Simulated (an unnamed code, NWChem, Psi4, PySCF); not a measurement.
# The cost of calculations on BiCl3

BiCl3 (SMILES [Cl][Bi]([Cl])[Cl]) has 4 atoms, and is taken here as neutral and with spin multiplicity 1. A run at the CCSDTQ/ANO-RCC-MB level (70 basis functions) needed 3.2 min in the unnamed code, on 1 thread of an Arm Neoverse V1.

Neighbour distances: Bi–Cl 2.42 Å. Single points, run with the unnamed code. Each run used 1 thread of an Arm Neoverse V1.

| Method | Basis | Energy (hartree) | Correlation energy (hartree) | HOMO–LUMO gap (eV) | Wall time | Notes |
| --- | --- | --- | --- | --- | --- | --- |
| BLYP | def2-SVP (80 functions) | −1594.87611 | – | 4.57 | 7.2 s | core potential |
| PBE | def2-SVP (80 functions) | −1594.38461 | – | 4.64 | 6.9 s | core potential |
| r²SCAN | def2-SVP (80 functions) | −1594.93890 | – | 5.13 | 18 s | core potential |
| HF | def2-SVP (80 functions) | −1591.72962 | – | 12.31 | 3.9 s | core potential |
| B3LYP | def2-SVP (80 functions) | −1595.02930 | – | 6.11 | 8.7 s | core potential |
| HSE06 | def2-SVP (80 functions) | −1594.44368 | – | 5.81 | 9.3 s | core potential |
| PBE0 | def2-SVP (80 functions) | −1594.46730 | – | 6.57 | 9.6 s | core potential |
| B2PLYP | def2-SVP (80 functions) | −1594.14554 | – | – | 14 s | 19 frozen orbitals; core potential |
| MP2 | def2-SVP (80 functions) | −1592.22988 | −0.50026 | – | 3.3 s | 19 frozen orbitals; core potential |
| RPA@PBE | def2-SVP (80 functions) | −1592.48939 | −0.80514 | – | 12 s | 19 frozen orbitals; core potential |
| CCSD(T) | def2-SVP (80 functions) | −1592.28206 | −0.55244 | – | 16 s | 19 frozen orbitals; core potential |
| CCSDTQ | ANO-RCC-MB (70 functions) | −22916.79935 | −0.06034 | – | 3.2 min | 54 frozen orbitals; unrestricted; low accuracy setting |

With matching settings and hardware, B2PLYP/def2-SVP took about 2.0 times as long as PBE/def2-SVP, MP2/def2-SVP about 0.48 times and RPA@PBE/def2-SVP about 1.7 times. A ratio under one can come from fewer iterations or a quieter host. No ratio to PBE/def2-SVP is drawn for r²SCAN/def2-SVP, CCSD(T)/def2-SVP or CCSDTQ/ANO-RCC-MB, since the runs differ in settings. MP2/def2-SVP gives 91 % of the correlation energy of CCSD(T)/def2-SVP.

The geometry is the same as above. Single points, run with Psi4 1.11. Settings: def2-SVP (80 functions); core potential.

| Method | Energy (hartree) | Correlation energy (hartree) | HOMO–LUMO gap (eV) | Dipole (D) | Hardware | Notes |
| --- | --- | --- | --- | --- | --- | --- |
| PBE | −1594.38461 | – | 4.64 | 3.68 | 1 thread, Intel Xeon 6975P-C (Granite Rapids) | also forces |
| r²SCAN | −1594.93897 | – | 5.13 | 3.99 | 1 thread, Intel Xeon 6975P-C (Granite Rapids) | also forces |
| HF | −1591.72962 | – | 12.31 | 4.62 | 1 thread, Intel Xeon Platinum 8488C (Sapphire Rapids) | also forces |
| PBE0 | −1594.46730 | – | 6.57 | 4.04 | 1 thread, Intel Xeon 6975P-C (Granite Rapids) |  |
| B2PLYP | −1594.14560 | – | – | – | 1 thread, Intel Xeon at 2.5 GHz (Skylake/Cascade Lake) | 19 frozen orbitals; density fitting for correlation |
| MP2 | −1592.22988 | −0.50026 | – | – | 1 thread, Intel Xeon Platinum 8488C (Sapphire Rapids) | 19 frozen orbitals |
| MP3 | −1592.26550 | −0.53588 | – | – | 1 thread, Intel Xeon 6975P-C (Granite Rapids) | 19 frozen orbitals |
| CCSD(T) | −1592.28206 | −0.55244 | – | – | 1 thread, Intel Xeon Platinum 8488C (Sapphire Rapids) | 19 frozen orbitals |

No ratio to PBE is drawn for the higher levels, since the runs differ in hardware or settings. MP2 gives 91 % of the correlation energy of CCSD(T).

The geometry is the same as above. Single points, computed with PySCF 2.14.0. Settings: def2-SVP (80 functions); core potential.

| Method | Energy (hartree) | Correlation energy (hartree) | HOMO–LUMO gap (eV) | Dipole (D) | Hardware | Notes |
| --- | --- | --- | --- | --- | --- | --- |
| PBE | −1594.38461 | – | 4.64 | 3.68 | 1 thread, Arm Neoverse V2 |  |
| r²SCAN | −1594.93889 | – | 5.13 | 3.99 | 1 thread, Arm Neoverse V2 |  |
| HF | −1591.72962 | – | 12.31 | 4.62 | 1 thread, Intel Xeon at 2.7 GHz | also forces |
| PBE0 | −1594.46730 | – | 6.57 | 4.04 | 1 thread, Arm Neoverse V2 |  |
| B2PLYP | −1594.14554 | – | – | – | 1 thread, Arm Neoverse V2 | 19 frozen orbitals |
| MP2 | −1592.22988 | −0.50026 | – | – | 1 thread, Intel Xeon at 2.7 GHz | 19 frozen orbitals; also forces |
| CCSD(T) | −1592.28206 | −0.55244 | – | – | 1 thread, Arm Neoverse V2 | 19 frozen orbitals |

MP2 gives 91 % of the correlation energy of CCSD(T).

The geometry is the same as above. Single points, run with NWChem 7.3.0. Settings: def2-SVP (80 functions); core potential.

| Method | Energy (hartree) | Correlation energy (hartree) | HOMO–LUMO gap (eV) | Dipole (D) | Hardware | Notes |
| --- | --- | --- | --- | --- | --- | --- |
| PBE | −1594.38461 | – | 4.64 | 3.68 | 1 thread, Intel Xeon Platinum 8488C (Sapphire Rapids) | also forces |
| r²SCAN | −1594.93889 | – | 5.13 | 3.99 | 1 thread, Intel Xeon Platinum 8488C (Sapphire Rapids) | also forces |
| B3LYP | −1595.02930 | – | 6.11 | 3.89 | 1 thread, Intel Xeon Platinum 8488C (Sapphire Rapids) | also forces |
| B2PLYP | −1594.14554 | – | – | – | 1 thread, Intel Xeon Platinum 8488C (Sapphire Rapids) | 19 frozen orbitals |
| MP2 | −1592.22988 | −0.50026 | – | – | 1 thread, Intel Xeon Platinum 8488C (Sapphire Rapids) | 19 frozen orbitals; also forces |
| MP3 | −1592.26550 | −0.53588 | – | – | 1 thread, Intel Xeon Platinum 8581C (Emerald Rapids) | 19 frozen orbitals |
| CCSD(T) | −1592.28206 | −0.55244 | – | – | 1 thread, Intel Xeon Platinum 8488C (Sapphire Rapids) | 19 frozen orbitals |

MP2 gives 91 % of the correlation energy of CCSD(T).

The CCSDTQ/ANO-RCC-MB run was launched with `dft run input.yaml --threads 1 --pin off --max-ram 2610MiB --events-out events.jsonl --progress --plain --runs-dir runs`.

Times are wall-clock times, each measured once on a shared host, where other jobs can slow it. The unnamed code was a development build of December 2026, and later builds may differ in speed. Unless noted, its times include a search for a lower state from other starts. The results hold for the settings shown, and need not be converged.
